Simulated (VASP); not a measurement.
# What PBE and r²SCAN cost for Si3C3H

The system is a slab of composition Si3C3H. A run at the r²SCAN level (7 atoms, 9×9×1 k mesh) needed 10 min in VASP, with 1 MPI rank on an Intel Xeon.

Cell: 7 atoms, edges of 3.097, 3.097 and 21.114 Å, angles of 90°, 90° and 120°. Single points with forces, stress and populations, computed with VASP 6.6.1. Settings: a 9×9×1 k mesh; spin-polarised. Each one ran with 1 MPI rank on an Intel Xeon.

| Method | Basis | Gap (eV) | Largest force (eV/Å) | Net moment (μB) | Wall time |
| --- | --- | --- | --- | --- | --- |
| PBE | PAW (C, H, Si), 520 eV | 0.03 | 3.158 | 1.00 | 4.3 min |
| r²SCAN | PAW (C, H, Si), 580 eV | 0.54 | 3.242 | 1.00 | 10 min |

No cost ratio is given, since the runs differ in settings. The forces show that the atoms are well away from equilibrium. The time of r²SCAN includes a first step with PBE, which took 4.6 min.

Each step of the r²SCAN run was launched with `mpirun -np 1 vasp_std > vasp.out`.

Each time is the wall time of a single run on a host shared with other jobs, which makes it rough. Gaps lie between the cell's highest filled and lowest empty level on the k mesh. Results belong to these settings; their convergence is not shown here.
